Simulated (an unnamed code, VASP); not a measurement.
# How long does HSE06 take for Mg16Se3S13?

The system is a periodic cell of composition Mg16Se3S13. A run at the HSE06 level (64 atoms, 1×1×1 shifted k mesh) finished in 28 s in the unnamed code, on one NVIDIA GB300 GPU and 8 threads of an Arm Neoverse V2.

Cell: 64 atoms, space group Cm, edges of 10.469 Å, angles of 90°, 17.93 Å³ per atom. Single point with forces, populations and analysis of states, computed with the unnamed code. Settings: plane waves to 420 eV with PAW; a 1×1×1 shifted k mesh; no spin polarisation; symmetry off. HSE06 took 28 s on one NVIDIA GB300 GPU and 8 threads of an Arm Neoverse V2. Result: gap 4.19 eV, largest force 0.023 eV/Å.

The cell is the same as above. Single point with forces and stress, computed with VASP 6.6.1. Settings: plane waves to 520 eV with PAW (Mg, S, Se); a 1×1×1 shifted k mesh; no spin polarisation; symmetry off; PBEsol. Result: gap 3.12 eV, pressure −0.2 GPa, largest force 0.027 eV/Å.

The HSE06 run was launched with `dft run in.yaml --threads 8 --pin off --max-ram 118750MiB --runs-dir r --events-out ev --progress --plain --backend cuda --devices 0,`.

Each time is the wall time of a single run on a shared host, where other jobs can slow it. Other jobs may have used the GPU too. The unnamed code was a development build of December 2026, and later builds may differ in speed. Gaps are read on the k mesh, which can miss the band edges. The results hold for the settings shown, and need not be converged.
